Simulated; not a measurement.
The cost of calculations on Ga32NO47

The system is a supercell of composition Ga32NO47 with a charge of +1 per cell. A run at the HSE06 level (80 atoms, 1×1×1 k mesh) needed 3.5 min, on 8 threads of an Intel Xeon at 2.5 GHz (Skylake/Cascade Lake), building on an earlier run.

Cell: 80 atoms, edges of 10.798 Å, angles of 55.9°, 10.06 Å³ per atom. Single points with forces, run with an electronic-structure code. Settings: a 1×1×1 k mesh; no spin polarisation.

Method  Basis                         Gap (eV)  Largest force (eV/Å)  Wall time  Hardware                                                 Notes
PBE     PAW (an earlier set), 420 eV  1.82      0.007                 7.7 s      8 threads, Intel Xeon at 2.5 GHz (Skylake/Cascade Lake)  started from an earlier run
r²SCAN  PAW (an earlier set), 500 eV  2.44      0.175                 34 s       8 threads, Intel Xeon at 2.5 GHz (Skylake/Cascade Lake)
HSE06   PAW (an earlier set), 420 eV  3.46      0.524                 3.5 min    8 threads, Intel Xeon at 2.5 GHz (Skylake/Cascade Lake)  started from an earlier run; also populations and analysis of states
HSE06   PAW (an earlier set), 420 eV  3.46      0.524                 11 s       1 × NVIDIA H100 + 4 threads, AMD EPYC 7R13 (Zen 3)       started from an earlier run; also populations and analysis of states

No ratio to PBE is drawn for r²SCAN, HSE06 (CPU) or HSE06 (GPU), since the runs differ in hardware or settings. The gap is 1.64 eV wider with HSE06 (CPU) than with PBE.

The HSE06 (CPU) run was launched with:
    dft run input.yaml --threads 8 --pin off --max-ram 19783MiB --backend cpu --events-out ev --progress --plain --runs-dir out

Times are wall-clock times, each measured once on a host shared with other jobs, which makes it rough. Other jobs may have used the GPU too. The program was a development build of December 2026, and later builds may differ in speed. Gaps lie between the cell's highest filled and lowest empty level on the k mesh. The 1×1×1 mesh is coarse, and a denser one would cost more. The results hold for the settings shown, and need not be converged.
